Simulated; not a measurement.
# How long does r²SCAN take for WNiO4?

The system is a crystal of composition WNiO4. A run at the r²SCAN level (6 atoms, 8×8×10 k mesh) took 3.0 min, on 1 thread of an Arm Neoverse V1.

Starting cell: 6 atoms, space group Cmmm, edges of 4.675, 4.675 and 2.980 Å, angles of 90°, 90° and 93°, 10.84 Å³ per atom. Relaxation of cell and atoms, computed with an electronic-structure code. Further output: populations. Settings: plane waves to 420 eV with PAW; an 8×8×10 k mesh; spin-polarised. PBE took 4.8 min on 1 thread of an Arm Neoverse V1. Result: relaxed volume 10.85 Å³/atom, no gap, net moment 1.68 μB.

Another cell: 6 atoms, space group Cmmm, edges of 4.679, 4.679 and 2.978 Å, angles of 90°, 90° and 93.3°, 10.85 Å³ per atom. Single point with forces, stress and populations, computed with an electronic-structure code. Settings: plane waves to 500 eV with PAW; an 8×8×10 k mesh; spin-polarised. r²SCAN took 3.0 min on 1 thread of an Arm Neoverse V1. Result: no gap, pressure −5.3 GPa, largest force 0.885 eV/Å, net moment 1.95 μB.

The forces show that the atoms are well away from equilibrium.

The r²SCAN run was launched with `dft run input.yaml --threads 1 --pin off --max-ram 2560MiB --backend cpu --events-out ev --progress --plain --runs-dir out`.

Times are wall-clock times, each measured once on a host shared with other jobs, which makes it rough. The times of the program are those of a development build of December 2026. With spin, its times can include a search for a lower state. Some runs may not have reached the lowest state. The results hold for the settings shown, and need not be converged.
